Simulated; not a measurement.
C2H2MgS at 6 levels of theory: results, times and hardware

C2H2MgS (SMILES [MgH][C]#CS) has 6 atoms, and is taken here as neutral and with spin multiplicity 1. A run at the CCSD(T)/def2-TZVPP level (164 basis functions) finished in 38 s, on 2 threads of an Arm Neoverse V2.

Neighbour distances include: C–S 1.68 Å, Mg–C 2.02 Å, C–C 1.22 Å, S–H 1.35 Å. Single points, run with an electronic-structure code. Settings: def2-TZVPP (164 functions). Each one ran with 2 threads of an Arm Neoverse V2.

Method     Energy (hartree)  Correlation energy (hartree)  HOMO–LUMO gap (eV)  Wall time  Notes
PBE-D4     −675.25679        –                             –                   1.7 s
r²SCAN-D4  −675.54881        –                             –                   3.8 s
B3LYP-D4   −675.70054        –                             –                   2.3 s
PBE0-D4    −675.30888        –                             5.61                2.1 s
ωB97M-V    −675.58752        –                             –                   8.0 s
CCSD(T)    −674.74770        −0.73674                      –                   38 s       8 frozen orbitals

At the same numerical settings on the same kind of machine, r²SCAN-D4 took about 2.2 times as long as PBE-D4, ωB97M-V about 4.7 times and CCSD(T) about 22 times.

The CCSD(T) run was launched with:
    dft run in.yaml --threads 2 --pin off --events-out ev --progress --plain --max-ram 4352MiB

Times are wall-clock times, each measured once on a shared host, where other jobs can slow it. The program was a development build of December 2026, and later builds may differ in speed. Unless noted, its times include a search for a lower state from other starts. The results hold for the settings shown, and need not be converged.
